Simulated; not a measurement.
# What HF and r²SCAN cost for BSiHOF

BSiHOF (SMILES F[BH-]1O[Si]1) has 5 atoms, and is taken here with a charge of −1 and with spin multiplicity 1. A run at the r²SCAN-D4/def2-SVPD level (98 basis functions) finished in 1.1 s, on 1 thread of an Intel Xeon 6975P-C (Granite Rapids). Every run below took under ten seconds.

Neighbour distances include: Si–O 1.69 Å, B–Si 1.92 Å, B–F 1.45 Å, B–O 1.47 Å. Single points, computed with an electronic-structure code. Each one ran with 1 thread of an Intel Xeon 6975P-C (Granite Rapids).

| Method | Basis | Energy (hartree) | HOMO–LUMO gap (eV) | Wall time | Notes |
| --- | --- | --- | --- | --- | --- |
| r²SCAN-D4 | def2-SVPD (98 functions) | −489.74384 | 1.34 | 1.1 s | no search from other starts |
| HF | STO-3G (25 functions) | −482.30434 | – | 0.10 s |  |

No cost ratio is given, since the runs differ in settings. The highest filled level lies above zero in at least one run, where the extra charge is then held only by the finite basis.

The r²SCAN-D4/def2-SVPD run was launched with `dft run input.yaml --threads 1 --pin off --max-ram 2610MiB --events-out events.jsonl --progress --plain --runs-dir runs`.

Times are wall-clock times, each measured once on a shared host, where other jobs can slow it. The times of the program are those of a development build of December 2026. Unless noted, its times include a search for a lower state from other starts. The results hold for the settings shown, and need not be converged.
